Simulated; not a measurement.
# C5H5OS at 3 levels of theory: results, times and hardware

C5H5OS (SMILES C=Cc1cs[cH+]o1) has 12 atoms, and is taken here with a charge of +1 and with spin multiplicity 1. A run at the CCSD(T)/def2-SVP level (127 basis functions) finished in 25 s, on 2 threads of an Intel Xeon at 2.7 GHz. Every run below took under a minute.

Neighbour distances: C–S 1.68 to 1.73 Å, C–O 1.30 to 1.38 Å, C–C 1.34 to 1.45 Å, C–H 1.09 Å. Single points, computed with an electronic-structure code. Hardware for each run: 2 threads of an Intel Xeon at 2.7 GHz.
- MP2 (def2-TZVPP, 298 functions; 11 frozen orbitals): 16 s; energy −665.63640 hartree, correlation energy −1.17589 hartree
- CCSD(T) (def2-SVP, 127 functions; 11 frozen orbitals): 25 s; energy −665.05403 hartree, correlation energy −1.04465 hartree

No cost ratio is given, since the runs differ in settings.

Another geometry was used too. Neighbour distances: C–S 1.68 to 1.71 Å, C–O 1.29 to 1.35 Å, C–C 1.33 to 1.44 Å, C–H 1.07 to 1.08 Å. Single point, computed with an electronic-structure code. Settings: def2-SVP (127 functions); no search from other starts. r²SCAN-D4 took 3.0 s on 2 threads of an Intel Xeon at 2.7 GHz. Result: energy −666.14092 hartree.

The CCSD(T)/def2-SVP run was launched with `dft run input.yaml --threads 2 --pin off --max-ram 4350MiB --events-out events.jsonl --progress --plain --runs-dir runs`.

Times are wall-clock times, each measured once on a host shared with other jobs, which makes it rough. The times of the program are those of a development build of December 2026. Unless noted, its times include a search for a lower state from other starts. The results hold for the settings shown, and need not be converged.
